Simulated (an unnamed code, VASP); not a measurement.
# How long does r²SCAN take for Au22?

The system is an interface cell of composition Au22. A relaxation of the atoms and part of the cell at the r²SCAN+rVV10 level (22 atoms, 14×6×4 k mesh) finished in 31 min in the unnamed code, on 4 threads of an Intel Xeon 6975P-C (Granite Rapids).

Starting cell: 22 atoms, edges of 2.899, 8.698 and 15.867 Å, angles of 90°. Relaxation of the atoms and part of the cell, computed with the unnamed code. Further output: fields on a grid. Settings: plane waves to 500 eV with PAW (an earlier set); a 14×6×4 k mesh; no spin polarisation. r²SCAN+rVV10 took 31 min on 4 threads of an Intel Xeon 6975P-C (Granite Rapids). Result: no gap.

Another structure of this composition: 22 atoms, edges of 2.940, 6.575 and 21.775 Å, angles of 90°, 90° and 102.9°. Single point with forces and stress, computed with VASP 6.6.1. Settings: plane waves to 400 eV with PAW (Au); a 12×12×3 k mesh; no spin polarisation; PBE. Result: no gap, largest force 0.010 eV/Å.

The r²SCAN+rVV10 run was launched with `dft run input.yaml --threads 4 --pin off --max-ram 12288MiB --backend cpu --events-out ev --progress --plain --runs-dir out`.

Each time is the wall time of a single run on a shared host, where other jobs can slow it. The unnamed code was a development build of December 2026, and later builds may differ in speed. The results hold for the settings shown, and need not be converged.
